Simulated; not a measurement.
How long does CCSD(T) take for CHF2?

CHF2 has 4 atoms, and is taken here with a charge of +1 and with spin multiplicity 3, which need not be its ground state. A run at the CCSD(T)/def2-QZVPP level (198 basis functions) finished in 3.9 min, on 4 threads of an Intel Xeon at 2.5 GHz (Skylake/Cascade Lake). Every run below took under five minutes.

Neighbour distances: C–F 1.32 Å, C–H 1.09 Å. Single points, run with an electronic-structure code. Settings: unrestricted. Each one ran with 4 threads of an Intel Xeon at 2.5 GHz (Skylake/Cascade Lake).

Method     Basis                       Energy (hartree)  Correlation energy (hartree)  Wall time  Notes
PBE-D4     def2-TZVPP                  −237.65939        –                             4.3 s
r²SCAN-D4  def2-TZVPP                  −237.78570        –                             7.0 s
B3LYP-D4   def2-TZVPP                  −237.87719        –                             3.7 s
PBE0-D4    def2-TZVPP                  −237.64083        –                             3.7 s
ωB97M-V    def2-TZVPP                  −237.80247        –                             9.5 s
B2PLYP     def2-TZVPP                  −237.72177        –                             11 s       3 frozen orbitals
CCSD(T)    def2-TZVPP                  −237.47276        −0.62540                      30 s       3 frozen orbitals
CCSD(T)    def2-QZVPP (198 functions)  −237.53501        −0.67699                      3.9 min    3 frozen orbitals

No ratio to PBE-D4/def2-TZVPP is drawn for the higher levels, because of different settings or searches for a lower state. The T1 diagnostic reaches 0.087, so coupled cluster is less dependable here than usual.

The CCSD(T)/def2-QZVPP run was launched with:
    dft run input.yaml --threads 4 --pin off --max-ram 10240MiB --backend cpu --events-out ev --progress --plain --runs-dir out

Times are wall-clock times, each measured once on a shared host, where other jobs can slow it. The times of the program are those of a development build of December 2026. Unless noted, its times include a search for a lower state from other starts. The results hold for the settings shown, and need not be converged.
